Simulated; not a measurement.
Timings for CHCl2Si2: HF and r²SCAN

CHCl2Si2 (SMILES [Si]#C[SiH](Cl)Cl) has 6 atoms, and is taken here as neutral and with spin multiplicity 2. A run at the r²SCAN-D4/def2-SVP level (91 basis functions) needed 9.3 s, on 2 threads of an Arm Neoverse V2.

Neighbour distances: Si–Cl 2.05 Å, Si–C 1.74 to 1.83 Å, Si–H 1.46 Å. Single points, computed with an electronic-structure code. Settings: unrestricted. Hardware for each run: 2 threads of an Arm Neoverse V2.

Method     Basis                    Energy (hartree)  Wall time  Notes
r²SCAN-D4  def2-SVP (91 functions)  −1537.43410       9.3 s      no search from other starts
HF         STO-3G (42 functions)    −1518.33902       1.7 s

No ratio is drawn from the two times, since the runs differ in settings. ⟨S²⟩ of the unrestricted determinant reaches 1.43, against 0.75 for a pure spin state.

The r²SCAN-D4/def2-SVP run was launched with:
    dft run input.yaml --threads 2 --pin off --max-ram 4350MiB --events-out events.jsonl --progress --plain --runs-dir runs

Each time is the wall time of a single run on a shared host, where other jobs can slow it. The times of the program are those of a development build of December 2026. Unless noted, its times include a search for a lower state from other starts. Results belong to these settings; their convergence is not shown here.
